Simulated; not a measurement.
The cost of calculations on C2H2Se

C2H2Se (SMILES C#C[SeH]) has 5 atoms, and is taken here as neutral and with spin multiplicity 3, which need not be its ground state. A run at the ωB97M-V/def2-TZVPP level (138 basis functions) needed 18 s, on 2 threads of an AMD EPYC 7B13 (Zen 3). Every run below took under a minute.

Neighbour distances: C–Se 1.82 Å, C–C 1.20 Å, Se–H 1.47 Å, C–H 1.06 Å. Single points, run with an electronic-structure code. Settings: unrestricted. Each run used 2 threads of an AMD EPYC 7B13 (Zen 3).

Method       Basis                         Energy (hartree)  Dipole (D)  Wall time  Notes
r²SCAN50-D4  ANO-RCC-VTZP (131 functions)  −2506.98371       0.79        20 s       also forces
ωB97M-V      def2-TZVPP (138 functions)    −2478.57540       –           18 s

No cost ratio is given, since the runs differ in settings.

The ωB97M-V/def2-TZVPP run was launched with:
    dft run in.yaml --threads 2 --pin off --events-out ev --progress --plain --max-ram 4352MiB

Times are wall-clock times, each measured once on a host shared with other jobs, which makes it rough. The times of the program are those of a development build of December 2026. Unless noted, its times include a search for a lower state from other starts. The results hold for the settings shown, and need not be converged.
